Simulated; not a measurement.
# GeSi2H2S: results and run times by method

GeSi2H2S (SMILES [SiH2]1[Si]2=[Ge]=[S]12) has 6 atoms, and is taken here as neutral and with spin multiplicity 1. A run at the CCSD(T)/def2-SVP level (96 basis functions) took 31 s, on 1 thread of an Intel Xeon at 2.5 GHz (Skylake/Cascade Lake). Every run below took under a minute.

Neighbour distances include: Ge–S 2.43 Å, Ge–Si 2.45 Å, Si–S 2.21 to 2.62 Å, Si–Si 2.36 Å. Single points, computed with an electronic-structure code. Each run used 1 thread of an Intel Xeon at 2.5 GHz (Skylake/Cascade Lake).

| Method | Basis | Energy (hartree) | Correlation energy (hartree) | Wall time | Notes |
| --- | --- | --- | --- | --- | --- |
| MP2 | def2-TZVPP (202 functions) | −3052.57628 | −0.63034 | 35 s | 24 frozen orbitals |
| CCSD(T) | def2-SVP (96 functions) | −3051.91807 | −0.57873 | 31 s | 24 frozen orbitals |

No cost ratio is given, since the runs differ in settings.

The CCSD(T)/def2-SVP run was launched with `dft run input.yaml --threads 1 --pin off --max-ram 2610MiB --events-out events.jsonl --progress --plain --runs-dir runs`.

Times are wall-clock times, each measured once on a host shared with other jobs, which makes it rough. The program was a development build of December 2026, and later builds may differ in speed. Unless noted, its times include a search for a lower state from other starts. The results hold for the settings shown, and need not be converged.
